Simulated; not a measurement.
C4NiO4: results and run times by method

C4NiO4 has 9 atoms, and is taken here with a charge of −1 and with spin multiplicity 2. A run at the PBE0-D3(BJ)-ATM/def2-TZVP level (293 basis functions) took 14 s, on 4 threads of an AMD EPYC 9R45 (Zen 5).

Neighbour distances: Ni–C 1.81 to 1.82 Å, C–O 1.15 Å. Single points, run with an electronic-structure code. Settings: no search from other starts. Hardware for each run: 4 threads of an AMD EPYC 9R45 (Zen 5).

Method           Basis                      Energy (hartree)  Wall time  Notes
revPBE-D3(BJ)    def2-SVP (143 functions)   −1961.01006       5.5 s      unrestricted; also forces
PBE0-D3(BJ)-ATM  def2-TZVP (293 functions)  −1961.15874       14 s       restricted open-shell

No ratio is drawn from the two times, since the runs differ in settings.

The PBE0-D3(BJ)-ATM/def2-TZVP run was launched with:
    dft run in.yaml --threads 4 --pin off --events-out ev --progress --plain --max-ram 8704MiB

Times are wall-clock times, each measured once on a host shared with other jobs, which makes it rough. The times of the program are those of a development build of December 2026. Results belong to these settings; their convergence is not shown here.
